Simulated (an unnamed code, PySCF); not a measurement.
# How long does CCSD(T) take for C5H7AlFN?

C5H7AlFN (SMILES Fc1cccc[n+]1[AlH3-]) has 15 atoms, and is taken here as neutral and with spin multiplicity 1. A run at the CCSD(T)/def2-SVP level (151 basis functions) took 42 s in the unnamed code, on 4 threads of an Arm Neoverse V1.

Neighbour distances include: Al–N 2.08 Å, C–F 1.32 Å, C–N 1.33 to 1.35 Å, C–C 1.39 to 1.40 Å. Single points, computed with the unnamed code. Each run used 4 threads of an Arm Neoverse V1.
- MP2 (def2-TZVPP, 357 functions; 12 frozen orbitals): 14 s; energy −590.68498 hartree, correlation energy −1.32192 hartree
- CCSD(T) (def2-SVP, 151 functions; 12 frozen orbitals): 42 s; energy −590.04360 hartree, correlation energy −1.16156 hartree

No cost ratio is given, since the runs differ in settings.

Another geometry was used too. Neighbour distances include: Al–N 1.96 Å, C–F 1.25 Å, C–N 1.35 Å, C–C 1.32 to 1.44 Å. The geometry need not be a minimum. NMR calculation, computed with PySCF 2.14.0 (with in-house routines). Settings: pcSseg-1 (178 functions); density fitting; PBE0. Result: mean C shielding 40.0 ppm, mean H shielding 25.02 ppm, HOMO–LUMO gap 4.14 eV.

Another geometry was used too. Neighbour distances include: Al–N 2.01 Å, C–F 1.32 Å, C–N 1.31 to 1.33 Å, C–C 1.38 to 1.39 Å. Single point, computed with the unnamed code. Settings: def2-SVP (151 functions); no search from other starts. r²SCAN-D4 took 2.5 s on 4 threads of an Arm Neoverse V1. Result: energy −591.21369 hartree.

The CCSD(T)/def2-SVP run was launched with `dft run input.yaml --threads 4 --pin off --max-ram 7830MiB --events-out events.jsonl --progress --plain --runs-dir runs`.

Times are wall-clock times, each measured once on a shared host, where other jobs can slow it. The times of the unnamed code are those of a development build of December 2026. Unless noted, its times include a search for a lower state from other starts. The results hold for the settings shown, and need not be converged.
